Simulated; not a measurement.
# Timings for Na9: PBE, CCSD(T) and more

Na9 has 9 atoms, and is taken here with a charge of +1 and with spin multiplicity 1. A run at the CCSD(T)/def2-SVP level (135 basis functions) needed 86 s, on 4 threads of an Arm Neoverse V2, building on an earlier run.

Neighbour distances: Na–Na 3.22 to 4.13 Å. Single points, computed with an electronic-structure code. Settings: no search from other starts; started from an earlier run. Hardware for each run: 4 threads of an Arm Neoverse V2.

| Method | Basis | Energy (hartree) | Correlation energy (hartree) | HOMO–LUMO gap (eV) | Wall time | Notes |
| --- | --- | --- | --- | --- | --- | --- |
| PBE | def2-TZVP (288 functions) | −1459.53268 | – | 1.26 | 8.5 s | also forces |
| r²SCAN | def2-TZVP (288 functions) | −1460.27572 | – | 1.38 | 21 s |  |
| HF | def2-TZVP (288 functions) | −1456.58723 | – | 4.36 | 9.0 s |  |
| CAM-B3LYP | def2-TZVP (288 functions) | −1460.43977 | – | 3.28 | 17 s |  |
| PBE0 | def2-TZVP (288 functions) | −1459.65487 | – | 2.10 | 17 s |  |
| ωB97M-V | def2-TZVP (288 functions) | −1460.39460 | – | 4.10 | 43 s |  |
| MP2 | def2-TZVP (288 functions) | −1458.20535 | −1.61800 | – | 14 s | 9 frozen orbitals |
| CCSD(T) | def2-SVP (135 functions) | −1456.22900 | −0.16676 | – | 86 s | 9 frozen orbitals |

No ratio to PBE/def2-TZVP is drawn for the higher levels, since the runs differ in settings.

The CCSD(T)/def2-SVP run was launched with `dft run in.yaml --threads 4 --pin off --events-out ev --progress --plain --max-ram 4787MiB`.

Each time is the wall time of a single run on a shared host, where other jobs can slow it. The times of the program are those of a development build of December 2026. The results hold for the settings shown, and need not be converged.
